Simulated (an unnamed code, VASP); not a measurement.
# The cost of calculations on In15P16H

The system is a supercell of composition In15P16H with a charge of −2 per cell.

Cell: 32 atoms, edges of 10.232 Å, angles of 109.5°, 25.77 Å³ per atom. Single points with forces, run with the unnamed code. Settings: a 1×1×1 shifted k mesh; no spin polarisation. Each run used one NVIDIA H100 GPU and 2 threads of an AMD EPYC 7R13 (Zen 3).
- LDA (plane waves to 420 eV with PAW): 12 s; gap 1.54 eV, largest force 0.341 eV/Å
- PBE (plane waves to 550 eV with PAW): 6.4 s; gap 1.70 eV, largest force 0.029 eV/Å
- r²SCAN (plane waves to 500 eV with PAW): 14 s; gap 2.03 eV, largest force 0.238 eV/Å

No ratio to PBE is drawn for r²SCAN, since the runs differ in settings.

The cell is the same as above. Single point with forces, stress and fields on a grid, run with VASP 6.6.1. Settings: plane waves to 400 eV with PAW (H, In_d, P); a 1×1×1 shifted k mesh; no spin polarisation; symmetry off; HSE06 (PRECFOCK = Fast) with 1 MPI rank on an Intel Xeon 6975P-C (Granite Rapids). Result: largest force 0.291 eV/Å.

HSE06 includes a first step with PBE.

Each step of the HSE06 run was launched with `mpirun -np 1 vasp_std > vasp.out`.

Times are wall-clock times, each measured once on a shared host, where other jobs can slow it. Other jobs may have used the GPU too. The times of the unnamed code are those of a development build of December 2026. Gaps lie between the cell's highest filled and lowest empty level on the k mesh. The 1×1×1 mesh is coarse, and a denser one would cost more. Results belong to these settings; their convergence is not shown here.
